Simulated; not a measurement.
# How long does r²SCAN take for B2SiH4OF?

B2SiH4OF (SMILES B[B]O[SiH2]F) has 9 atoms, and is taken here as neutral and with spin multiplicity 2. A run at the r²SCAN-D4/def2-SVP level (94 basis functions) needed 2.9 s, on 2 threads of an Arm Neoverse V2. Every run below took under ten seconds.

Neighbour distances include: Si–F 1.60 Å, Si–O 1.61 Å, B–O 1.28 Å, B–B 1.53 Å. Single points, run with an electronic-structure code. Settings: unrestricted. Each one ran with 2 threads of an Arm Neoverse V2.
- r²SCAN-D4 (def2-SVP, 94 functions; no search from other starts): 2.9 s; energy −516.31406 hartree
- HF (STO-3G, 33 functions): 0.16 s; energy −508.57648 hartree

No cost ratio is given, since the runs differ in settings.

The r²SCAN-D4/def2-SVP run was launched with `dft run input.yaml --threads 2 --pin off --max-ram 4350MiB --events-out events.jsonl --progress --plain --runs-dir runs`.

Each time is the wall time of a single run on a shared host, where other jobs can slow it. The program was a development build of December 2026, and later builds may differ in speed. Unless noted, its times include a search for a lower state from other starts. The results hold for the settings shown, and need not be converged.
